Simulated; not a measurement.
Timings for BSe4: PBE and r²SCAN

The system is a crystal of composition BSe4. A run at the r²SCAN level (5 atoms, 8×8×8 k mesh) took 23 s, on 1 thread of an Intel Xeon Platinum 8259CL (Cascade Lake).

Starting cell: 5 atoms, space group I-43m, edges of 5.637 Å, angles of 109.5°, 27.58 Å³ per atom. Relaxation of cell and atoms, computed with an electronic-structure code. Settings: plane waves to 420 eV with PAW; a 4×4×4 k mesh; no spin polarisation. PBE took 20 s on 1 thread of an Intel Xeon Platinum 8259CL (Cascade Lake). Result: relaxed volume 21.51 Å³/atom, no gap.

Another cell: 5 atoms, space group I-43m, edges of 5.169 Å, angles of 109.5°, 21.27 Å³ per atom. Single point with forces and stress, run with an electronic-structure code. Settings: plane waves to 500 eV with PAW; an 8×8×8 k mesh; no spin polarisation. r²SCAN took 23 s on 1 thread of an Intel Xeon Platinum 8259CL (Cascade Lake). Result: no gap, pressure −0.8 GPa, largest force 0.160 eV/Å.

The r²SCAN run was launched with:
    dft run input.yaml --threads 1 --pin off --max-ram 2560MiB --backend cpu --events-out ev --progress --plain --runs-dir out

Each time is the wall time of a single run on a host shared with other jobs, which makes it rough. The times of the program are those of a development build of December 2026. Results belong to these settings; their convergence is not shown here.
